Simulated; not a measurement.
Timings for CH4OSSi: HF and r²SCAN

CH4OSSi (SMILES [SiH3]OC=S) has 8 atoms, and is taken here as neutral and with spin multiplicity 1. A run at the r²SCAN-D4/def2-SVP level (84 basis functions) needed 2.1 s, on 2 threads of an Intel Xeon at 2.5 GHz (Skylake/Cascade Lake). Every run below took under ten seconds.

Neighbour distances include: C–S 1.62 Å, Si–O 1.67 Å, C–O 1.30 Å, Si–H 1.45 to 1.46 Å. Single points, run with an electronic-structure code. Hardware for each run: 2 threads of an Intel Xeon at 2.5 GHz (Skylake/Cascade Lake).

Method     Basis                    Energy (hartree)  Wall time  Notes
r²SCAN-D4  def2-SVP (84 functions)  −803.01007        2.1 s      no search from other starts
HF         STO-3G (32 functions)    −792.32870        0.39 s

No ratio is drawn from the two times, since the runs differ in settings.

The r²SCAN-D4/def2-SVP run was launched with:
    dft run input.yaml --threads 2 --pin off --max-ram 4350MiB --events-out events.jsonl --progress --plain --runs-dir runs

Times are wall-clock times, each measured once on a host shared with other jobs, which makes it rough. The times of the program are those of a development build of December 2026. Unless noted, its times include a search for a lower state from other starts. The results hold for the settings shown, and need not be converged.
